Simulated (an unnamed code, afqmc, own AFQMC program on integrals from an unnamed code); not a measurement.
# Ge3SiH10: results and run times by method

Ge3SiH10 has 14 atoms, and is taken here as neutral and with spin multiplicity 3, which need not be its ground state. A run at the CCSD(T)/def2-TZVPP level (326 basis functions) needed 2.2 min in the unnamed code, on one NVIDIA H100 GPU and 2 threads of an AMD EPYC 7R13 (Zen 3).

Neighbour distances: Ge–Ge 2.43 Å, Ge–Si 2.39 Å, Ge–H 1.54 Å, Si–H 1.49 to 1.50 Å. The geometry need not be a minimum. Single points, computed with the unnamed code. Settings: unrestricted.

| Method | Basis | Energy (hartree) | Correlation energy (hartree) | Wall time | Hardware | Notes |
| --- | --- | --- | --- | --- | --- | --- |
| PBE | def2-TZVP (241 functions) | −6525.21275 | – | 35 s | 2 threads, AMD EPYC 7R13 (Zen 3) |  |
| r²SCAN | def2-TZVP (241 functions) | −6526.26904 | – | 77 s | 2 threads, AMD EPYC 7R13 (Zen 3) |  |
| B3LYP | def2-TZVP (241 functions) | −6526.49607 | – | 85 s | 2 threads, AMD EPYC 7R13 (Zen 3) |  |
| PBE0 | def2-TZVP (241 functions) | −6525.40668 | – | 75 s | 2 threads, AMD EPYC 7R13 (Zen 3) |  |
| ωB97M-V | def2-TZVP (241 functions) | −6525.90462 | – | 3.6 min | 2 threads, AMD EPYC 7R13 (Zen 3) |  |
| B2PLYP | def2-TZVP (241 functions) | −6524.92504 | – | 98 s | 2 threads, AMD EPYC 7R13 (Zen 3) | 47 frozen orbitals |
| MP2 | def2-QZVPP (637 functions) | −6521.31385 | −0.52810 | 41 s | 1 × NVIDIA H100 + 2 threads, AMD EPYC 7R13 (Zen 3) | 47 frozen orbitals |
| CCSD(T) | def2-TZVPP (326 functions) | −6521.25274 | −0.60388 | 2.2 min | 1 × NVIDIA H100 + 2 threads, AMD EPYC 7R13 (Zen 3) | 47 frozen orbitals |

No ratio to PBE/def2-TZVP is drawn for the higher levels, because of different hardware or settings or searches for a lower state.

The geometry is the same as above. Single point, run with afqmc (an in-house AFQMC program). Settings: def2-TZVP (241 functions); unrestricted; 26 correlated electrons; integrals made beforehand. AFQMC/CISD (phaseless, with the CISD trial state; statistical error 0.52 millihartree) result: energy −6521.22711 hartree.

The CCSD(T)/def2-TZVPP run was launched with `dft run in.yaml --threads 2 --pin off --events-out ev --progress --plain --max-ram 34560MiB --backend cuda --devices 0, --max-vram 37GiB`.

Times are wall-clock times, each measured once on a host shared with other jobs, which makes it rough. Other jobs may have used the GPU too. The times of the unnamed code are those of a development build of December 2026. Unless noted, its times include a search for a lower state from other starts. Results belong to these settings; their convergence is not shown here.
